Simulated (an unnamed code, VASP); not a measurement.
Timings for Cu2O: PBE, B3LYP and more

The system is a periodic cell of composition Cu2O. A run at the B3LYP level (24 atoms, 1×1×1 shifted k mesh) took 51 s in the unnamed code, on one NVIDIA H100 GPU and 2 threads of an AMD EPYC 7R13 (Zen 3).

Cell: 24 atoms, space group Pn-3m, edges of 7.446 Å, angles of 109.5°, 13.24 Å³ per atom. Single points with forces, run with the unnamed code. Settings: no spin polarisation.

Method  Basis                         k mesh         Gap (eV)  Pressure (GPa)  Wall time  Hardware                                              Notes
LDA     PAW (an earlier set), 420 eV  1×1×1 shifted  2.25      −12.1           1.6 s      8 threads, Intel Xeon Platinum 8259CL (Cascade Lake)  also stress
PBEsol  PAW (an earlier set), 420 eV  1×1×1 shifted  2.21      −7.2            2.1 s      8 threads, Intel Xeon Platinum 8259CL (Cascade Lake)  also stress
r²SCAN  PAW (an earlier set), 500 eV  1×1×1 shifted  2.47      −5.5            3.2 s      8 threads, Intel Xeon Platinum 8259CL (Cascade Lake)  also stress
B3LYP   PAW (an earlier set), 420 eV  1×1×1 shifted  4.20      –               51 s       1 × NVIDIA H100 + 2 threads, AMD EPYC 7R13 (Zen 3)
HSE06   PAW (an earlier set), 420 eV  1×1×1 shifted  3.74      −2.5            47 s       8 threads, Intel Xeon Platinum 8259CL (Cascade Lake)  also stress
PBE0    PAW (an earlier set), 420 eV  1×1×1          2.83      0.8             19 s       1 × NVIDIA H100 + 2 threads, AMD EPYC 7R13 (Zen 3)    also stress

On like hardware and at like settings, HSE06 took about 30 times as long as LDA. No ratio to LDA is drawn for r²SCAN, B3LYP or PBE0, since the runs differ in hardware or settings. The gap is 1.95 eV wider with B3LYP than with LDA. At one k point in this cell, the results of B3LYP, HSE06 and PBE0 may be off.

The cell is the same as above. Single points, computed with VASP 6.6.1. Settings: no spin polarisation.

Method   Basis                k mesh         Pressure (GPa)  Hardware                                                 Notes
PBE      PAW (Cu, O), 600 eV  1×1×1          3.3             1 MPI rank, AMD EPYC 7R13 (Zen 3)
r²SCAN   PAW (Cu, O), 770 eV  1×1×1 shifted  −4.5            1 × NVIDIA H100 + 1 MPI rank, AMD EPYC 7R13 (Zen 3)      symmetry off; also fields on a grid
r²SCANh  PAW (Cu, O), 580 eV  1×1×1          −1.5            1 MPI rank, Intel Xeon Platinum 8488C (Sapphire Rapids)  PRECFOCK = Fast

Each step of the r²SCANh run was launched with:
    mpirun -np 1 vasp_gam > vasp.out

Times are wall-clock times, each measured once on a shared host, where other jobs can slow it. Other jobs may have used the GPU too. The unnamed code was a development build of December 2026, and later builds may differ in speed. Gaps are read on the k mesh, which can miss the band edges. The 1×1×1 mesh is coarse, and a denser one would cost more. Results belong to these settings; their convergence is not shown here.
